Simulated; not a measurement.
What HF and r²SCAN cost for CHFSi2

CHFSi2 has 5 atoms, and is taken here with a charge of −1 and with spin multiplicity 2. A run at the r²SCAN-D4/def2-SVPD level (99 basis functions) finished in 1.6 s, on 2 threads of an Intel Xeon 6975P-C (Granite Rapids). Every run below took under ten seconds.

Neighbour distances: Si–F 1.75 Å, Si–C 1.76 to 1.79 Å. No bond of normal length joins CFSi2 and H, which come within 2.21 Å. Single points, run with an electronic-structure code. Settings: unrestricted. Each run used 2 threads of an Intel Xeon 6975P-C (Granite Rapids).

Method     Basis                     Energy (hartree)  Wall time  Notes
r²SCAN-D4  def2-SVPD (99 functions)  −717.06823        1.6 s      no search from other starts
HF         STO-3G (29 functions)     −706.80360        0.46 s

No ratio is drawn from the two times, since the runs differ in settings. ⟨S²⟩ of the unrestricted determinant reaches 1.34, against 0.75 for a pure spin state.

The r²SCAN-D4/def2-SVPD run was launched with:
    dft run input.yaml --threads 2 --pin off --max-ram 4350MiB --events-out events.jsonl --progress --plain --runs-dir runs

Times are wall-clock times, each measured once on a host shared with other jobs, which makes it rough. The times of the program are those of a development build of December 2026. Unless noted, its times include a search for a lower state from other starts. The results hold for the settings shown, and need not be converged.
